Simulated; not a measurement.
Sn12H18O20: results and run times by method

Sn12H18O20 has 50 atoms, and is taken here with a charge of +2 and with spin multiplicity 1. A run at the RPA@PBE/def2-SVP level (682 basis functions) took 18 s, on one NVIDIA H100 GPU and 4 threads of an AMD EPYC 7R13 (Zen 3), building on an earlier run.

Neighbour distances: Sn–Sn 3.26 to 3.38 Å, Sn–O 2.06 to 2.14 Å, Sn–H 1.69 to 1.70 Å, O–H 0.97 Å. Single points, run with an electronic-structure code. Settings: def2-SVP (682 functions); no search from other starts; core potential; started from an earlier run. Each run used one NVIDIA H100 GPU and 4 threads of an AMD EPYC 7R13 (Zen 3).

Method     Energy (hartree)  Correlation energy (hartree)  HOMO–LUMO gap (eV)  Wall time  Notes
PBE-D4     −4084.59836       –                             4.04                7.5 s      density fitting; also forces
r²SCAN-D4  −4086.42797       –                             4.56                7.0 s      density fitting
B3LYP-D4   −4087.05901       –                             5.73                12 s       density fitting; also forces
PBE0-D4    −4084.66620       –                             6.23                6.5 s      density fitting
B2PLYP     −4081.55356       –                             –                   12 s       68 frozen orbitals; density fitting
MP2        −4072.21591       −5.15304                      –                   13 s       68 frozen orbitals
RPA@PBE    −4074.28301       −7.84456                      –                   18 s       68 frozen orbitals

No ratio to PBE-D4 is drawn for the higher levels, because of different settings or a start from an earlier run.

The RPA@PBE run was launched with:
    dft run in.yaml --threads 4 --pin off --events-out ev --progress --plain --max-ram 46080MiB --backend cuda --devices 0, --max-vram 37GiB

Each time is the wall time of a single run on a shared host, where other jobs can slow it. Other jobs may have used the GPU too. The program was a development build of December 2026, and later builds may differ in speed. The results hold for the settings shown, and need not be converged.
